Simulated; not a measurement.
# The cost of calculations on SiHOCl2

SiHOCl2 (SMILES O[Si-](Cl)Cl) has 5 atoms, and is taken here with a charge of −1 and with spin multiplicity 1. A run at the CCSD(T)/def2-TZVPPD level (207 basis functions) needed 90 s, on 2 threads of an Arm Neoverse V2. Every run below took under five minutes.

Neighbour distances: Si–Cl 2.25 Å, Si–O 1.69 Å, O–H 0.96 Å. Single points, run with an electronic-structure code. Settings: def2-TZVPPD (207 functions). Hardware for each run: 2 threads of an Arm Neoverse V2.

| Method | Energy (hartree) | Correlation energy (hartree) | HOMO–LUMO gap (eV) | Wall time | Notes |
| --- | --- | --- | --- | --- | --- |
| PBE-D4 | −1285.39953 | – | – | 2.6 s |  |
| r²SCAN-D4 | −1285.87007 | – | – | 6.0 s |  |
| B3LYP-D4 | −1286.05418 | – | – | 4.7 s |  |
| PBE0-D4 | −1285.49326 | – | 5.13 | 4.7 s |  |
| ωB97M-V | −1285.91598 | – | – | 13 s |  |
| CCSD(T) | −1284.44621 | −0.82106 | – | 90 s | 16 frozen orbitals |

On like hardware and at like settings, r²SCAN-D4 took about 2.3 times as long as PBE-D4, ωB97M-V about 4.8 times and CCSD(T) about 34 times.

The CCSD(T) run was launched with `dft run in.yaml --threads 2 --pin off --events-out ev --progress --plain --max-ram 4352MiB`.

Each time is the wall time of a single run on a shared host, where other jobs can slow it. The program was a development build of December 2026, and later builds may differ in speed. Unless noted, its times include a search for a lower state from other starts. Results belong to these settings; their convergence is not shown here.
